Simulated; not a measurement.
# The cost of calculations on Sc3Ga13N16

The system is a periodic cell of composition Sc3Ga13N16. A run at the r²SCAN level (96 atoms, 1×1×1 shifted k mesh) needed 22 s, on one NVIDIA H100 GPU and 4 threads of an AMD EPYC 7R13 (Zen 3). Every run below took under five minutes.

Cell: 96 atoms, space group P1, edges of 9.721, 11.240 and 10.435 Å, angles of 90°, 11.88 Å³ per atom. Single point with forces, populations and analysis of states, run with an electronic-structure code. Settings: plane waves to 500 eV with PAW; a 1×1×1 shifted k mesh; no spin polarisation; symmetry off. r²SCAN took 22 s on one NVIDIA H100 GPU and 4 threads of an AMD EPYC 7R13 (Zen 3). Result: gap 3.68 eV, largest force 0.161 eV/Å.

Starting cell: 96 atoms, space group P1, edges of 9.838, 11.360 and 10.093 Å, angles of 90°, 11.75 Å³ per atom. Relaxation of the atoms and part of the cell, run with an electronic-structure code. Further output: populations. Settings: plane waves to 420 eV with PAW; a 1×1×1 shifted k mesh; no spin polarisation; symmetry off. PBEsol took 60 s on one NVIDIA H100 GPU and 4 threads of an AMD EPYC 7R13 (Zen 3). Result: relaxed volume 11.88 Å³/atom, gap 3.21 eV.

The r²SCAN run was launched with `dft run in.yaml --threads 4 --pin off --max-ram 61750MiB --runs-dir r --events-out ev --progress --plain --backend cuda --devices 0, --max-vram 37GiB`.

Times are wall-clock times, each measured once on a host shared with other jobs, which makes it rough. Other jobs may have used the GPU too. The times of the program are those of a development build of December 2026. Gaps are read on the k mesh, which can miss the band edges. Results belong to these settings; their convergence is not shown here.
